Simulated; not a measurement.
# What PBE and CCSDT(Q) cost for CHSi2

CHSi2 has 4 atoms, and is taken here as neutral and with spin multiplicity 2. A run at the CCSDT(Q)/cc-pVTZ level (112 basis functions) needed 70 s, on one NVIDIA H100 GPU and 2 threads of an AMD EPYC 7R13 (Zen 3).

Neighbour distances: Si–Si 2.43 Å, Si–C 1.73 to 1.75 Å, Si–H 1.50 Å. Single points, computed with an electronic-structure code.

| Method | Basis | Energy (hartree) | Correlation energy (hartree) | Wall time | Hardware | Notes |
| --- | --- | --- | --- | --- | --- | --- |
| LDA | cc-pVDZ (55 functions) | −614.84653 | – | 1.7 s | 1 thread, Arm Neoverse V2 | unrestricted |
| PBE | cc-pVDZ (55 functions) | −617.18161 | – | 2.9 s | 1 thread, Arm Neoverse V2 | unrestricted |
| B97M-V | cc-pVDZ (55 functions) | −617.38237 | – | 7.0 s | 1 thread, Arm Neoverse V2 | unrestricted |
| r²SCAN | cc-pVDZ (55 functions) | −617.44724 | – | 3.9 s | 1 thread, Arm Neoverse V2 | unrestricted |
| HF | cc-pVDZ (55 functions) | −616.15642 | – | 1.1 s | 1 thread, Arm Neoverse V2 | unrestricted |
| B3LYP | cc-pVDZ (55 functions) | −617.55918 | – | 2.0 s | 1 thread, Arm Neoverse V2 | unrestricted |
| PBE0 | cc-pVDZ (55 functions) | −617.23261 | – | 2.0 s | 1 thread, Arm Neoverse V2 | unrestricted |
| ωB97M-V | cc-pVDZ (55 functions) | −617.47425 | – | 10 s | 1 thread, Arm Neoverse V2 | unrestricted |
| B2PLYP | cc-pVDZ (55 functions) | −617.23254 | – | 2.6 s | 1 thread, Arm Neoverse V2 | 11 frozen orbitals; unrestricted |
| MP2 | cc-pVDZ (55 functions) | −616.43287 | −0.29124 | 7.0 s | 1 thread, Arm Neoverse V2 | 11 frozen orbitals; restricted open-shell; also forces |
| RPA@PBE | cc-pVDZ (55 functions) | −616.62008 | −0.49584 | 4.6 s | 1 thread, Arm Neoverse V2 | 11 frozen orbitals; unrestricted |
| MRCISD+Q(9,9) | cc-pVDZ (55 functions) | −616.47997 | – | 26 s | 1 thread, Arm Neoverse V2 | frozen core; restricted open-shell |
| CCSD(T) | cc-pVDZ (55 functions) | −616.48190 | −0.32548 | 8.0 s | 1 thread, Arm Neoverse V2 | 11 frozen orbitals; unrestricted |
| CCSDT(Q) | cc-pVDZ (55 functions) | −616.48549 | −0.32907 | 57 s | 1 thread, Arm Neoverse V2 | 11 frozen orbitals; unrestricted |
| CCSDT(Q) | cc-pVTZ (112 functions) | −616.58283 | −0.39143 | 70 s | 1 × NVIDIA H100 + 2 threads, AMD EPYC 7R13 (Zen 3) | 11 frozen orbitals; unrestricted |

No ratio to PBE/cc-pVDZ is drawn for the higher levels, because of different hardware or settings or searches for a lower state. ⟨S²⟩ of the unrestricted determinant reaches 0.93, against 0.75 for a pure spin state. CCSDT(Q)/cc-pVDZ lies 3.59 millihartree below CCSD(T)/cc-pVDZ. The T1 diagnostic reaches 0.045, so coupled cluster is less dependable here than usual.

The CCSDT(Q)/cc-pVTZ run was launched with `dft run in.yaml --threads 2 --pin off --events-out ev --progress --plain --max-ram 24576MiB --backend cuda --devices 0, --max-vram 18GiB`.

Times are wall-clock times, each measured once on a host shared with other jobs, which makes it rough. Other jobs may have used the GPU too. The program was a development build of December 2026, and later builds may differ in speed. Unless noted, its times include a search for a lower state from other starts. The results hold for the settings shown, and need not be converged.
